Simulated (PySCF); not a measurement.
Timings for C7H13O: BLYP, CAM-B3LYP and more

C7H13O (SMILES CC1CCCC([O-])C1) has 21 atoms, and is taken here with a charge of −1 and with spin multiplicity 1. A run at the CAM-B3LYP-D3(BJ)/ma-def2-SVP level (209 basis functions) finished in 22 s in PySCF, on 1 thread of an Intel Xeon Platinum 8488C (Sapphire Rapids). Every run below took under a minute.

Neighbour distances: C–O 1.32 Å, C–C 1.52 to 1.56 Å, C–H 1.10 to 1.15 Å. Single points, computed with PySCF 2.14.0 (with in-house routines). Settings: density fitting. Each run used 1 thread of an Intel Xeon Platinum 8488C (Sapphire Rapids).

Method            Basis                        Energy (hartree)  HOMO–LUMO gap (eV)  Wall time
BLYP-D3(BJ)       6-31G* (138 functions)       −349.60754        2.63                18 s
r²SCAN-D3(BJ)     ma-def2-SVP (209 functions)  −349.35312        2.12                55 s
CAM-B3LYP-D3(BJ)  ma-def2-SVP (209 functions)  −349.38316        4.84                22 s
ωB97X-D3(BJ)      ma-def2-SVP (209 functions)  −349.74106        6.57                20 s

No ratio to BLYP-D3(BJ)/6-31G* is drawn for r²SCAN-D3(BJ)/ma-def2-SVP, CAM-B3LYP-D3(BJ)/ma-def2-SVP or ωB97X-D3(BJ)/ma-def2-SVP, since the runs differ in settings. The highest filled level lies above zero in at least one run, where the extra charge is then held only by the finite basis.

Times are wall-clock times, each measured once on a shared host, where other jobs can slow it. The results hold for the settings shown, and need not be converged.
